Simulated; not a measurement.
# What HF and RPA@HF cost for Al2SiH4ClF

Al2SiH4ClF has 9 atoms, and is taken here as neutral and with spin multiplicity 3, which need not be its ground state. A run at the RPA@HF/def2-SVP level (106 basis functions) needed 2.0 s, on 4 threads of an Arm Neoverse V2. Every run below took under five minutes.

Neighbour distances include: Al–Cl 2.22 to 2.51 Å, Al–Si 2.43 to 2.49 Å, Si–F 1.61 Å, Si–H 1.49 Å. Single point, computed with an electronic-structure code. Settings: def2-SVP (106 functions); unrestricted. RPA@HF (21 frozen orbitals) took 2.0 s on 4 threads of an Arm Neoverse V2. Result: energy −1334.20171 hartree, correlation energy −0.63749 hartree.

Neighbour distances include: Al–Cl 2.22 to 2.51 Å, Al–Si 2.43 to 2.49 Å, Si–F 1.61 Å, Si–H 1.49 Å. Single point with forces, run with an electronic-structure code. Settings: cc-pVTZ (222 functions); unrestricted. HF took 80 s on 1 thread of an Arm Neoverse N1. Result: energy −1334.14443 hartree, dipole 1.65 D.

The RPA@HF/def2-SVP run was launched with `dft run in.yaml --threads 4 --pin off --events-out ev --progress --plain --max-ram 10444MiB`.

Each time is the wall time of a single run on a host shared with other jobs, which makes it rough. The program was a development build of December 2026, and later builds may differ in speed. Unless noted, its times include a search for a lower state from other starts. Results belong to these settings; their convergence is not shown here.
